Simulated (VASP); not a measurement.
# Sc2NO2 at 2 levels of theory: results, times and hardware

The system is a slab of composition Sc2NO2. A run at the r²SCAN level (5 atoms, 12×12×1 k mesh) finished in 22 min in VASP, with 1 MPI rank on an Intel Xeon.

Cell: 5 atoms, edges of 3.192, 3.192 and 34.000 Å, angles of 90°, 90° and 120°. Single points with forces and stress, run with VASP 6.6.1. Settings: a 12×12×1 k mesh; no spin polarisation. Hardware for each run: 1 MPI rank on an Intel Xeon.

| Method | Basis | Gap (eV) | Largest force (eV/Å) | Wall time | Notes |
| --- | --- | --- | --- | --- | --- |
| PBE-D3(BJ) | PAW (N, O, Sc_sv), 520 eV | none | 0.090 | 5.2 min | also fields on a grid |
| r²SCAN | PAW (N, O, Sc_sv), 580 eV | none | 0.143 | 22 min |  |

No cost ratio is given, since the runs differ in settings. The time of r²SCAN includes a first step with PBE, which took 6.7 min.

Each step of the r²SCAN run was launched with `mpirun -np 1 vasp_std > vasp.out`.

Each time is the wall time of a single run on a shared host, where other jobs can slow it. The results hold for the settings shown, and need not be converged.
